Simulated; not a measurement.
# The cost of calculations on Cu2H4

Cu2H4 has 6 atoms, and is taken here as neutral and with spin multiplicity 1. A run at the CCSD(T)/def2-TZVPP level (184 basis functions) needed 30 s, on 4 threads of an Intel Xeon Platinum 8259CL (Cascade Lake), building on an earlier run.

Neighbour distances: Cu–Cu 2.46 Å, Cu–H 1.50 to 1.74 Å. Single points, computed with an electronic-structure code. Settings: no search from other starts; started from an earlier run. Each one ran with 4 threads of an Intel Xeon Platinum 8259CL (Cascade Lake).
- PBE-D4 (def2-TZVP, 114 functions; also forces): 1.7 s; energy −3282.89456 hartree, HOMO–LUMO gap 2.85 eV, dipole 3.39 D
- r²SCAN-D4 (def2-TZVP, 114 functions): 2.4 s; energy −3283.35408 hartree, HOMO–LUMO gap 3.07 eV
- PBE0-D4 (def2-TZVP, 114 functions): 2.4 s; energy −3282.87164 hartree, HOMO–LUMO gap 4.73 eV
- ωB97M-V (def2-TZVP, 114 functions): 5.5 s; energy −3283.16234 hartree, HOMO–LUMO gap 8.85 eV
- PBE-QIDH (def2-TZVP, 114 functions; 18 frozen orbitals): 3.2 s; energy −3282.29159 hartree
- CCSD(T) (def2-TZVPP, 184 functions; 18 frozen orbitals): 30 s; energy −3281.11197 hartree, correlation energy −1.05849 hartree

No ratio to PBE-D4/def2-TZVP is drawn for the higher levels, since the runs differ in settings.

The CCSD(T)/def2-TZVPP run was launched with `dft run in.yaml --threads 4 --pin off --events-out ev --progress --plain --max-ram 3916MiB`.

Times are wall-clock times, each measured once on a shared host, where other jobs can slow it. The times of the program are those of a development build of December 2026. Results belong to these settings; their convergence is not shown here.
